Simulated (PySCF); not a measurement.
# What LDA and PBE0 cost for C4H5FO2

C4H5FO2 (SMILES O=CC(F)C1CO1) has 12 atoms, and is taken here as neutral and with spin multiplicity 1. An NMR calculation at the PBE0/pcSseg-1 level (144 basis functions) finished in 13 s in PySCF, on 1 thread of an Arm Neoverse V1. Every run below took under a minute.

Neighbour distances: C–F 1.37 Å, C–O 1.20 to 1.41 Å, C–C 1.46 to 1.52 Å, C–H 1.10 to 1.12 Å. NMR calculations, computed with PySCF 2.14.0 (with in-house routines). Settings: pcSseg-1 (144 functions); density fitting. Each one ran with 1 thread of an Arm Neoverse V1.

| Method | Mean C shielding (ppm) | Mean H shielding (ppm) | HOMO–LUMO gap (eV) | Wall time |
| --- | --- | --- | --- | --- |
| LDA | 73.0 | 26.14 | 3.57 | 16 s |
| BP86 | 76.9 | 26.69 | 3.74 | 19 s |
| B97-2 | 84.7 | 26.94 | 6.16 | 13 s |
| PBE0 | 83.8 | 26.82 | 6.52 | 13 s |
| WP04 | 70.3 | 27.14 | 5.39 | 13 s |

At the same numerical settings on the same kind of machine, PBE0 took about 0.80 times as long as LDA. A ratio under one can come from fewer iterations or a quieter host.

Times are wall-clock times, each measured once on a shared host, where other jobs can slow it. Results belong to these settings; their convergence is not shown here.
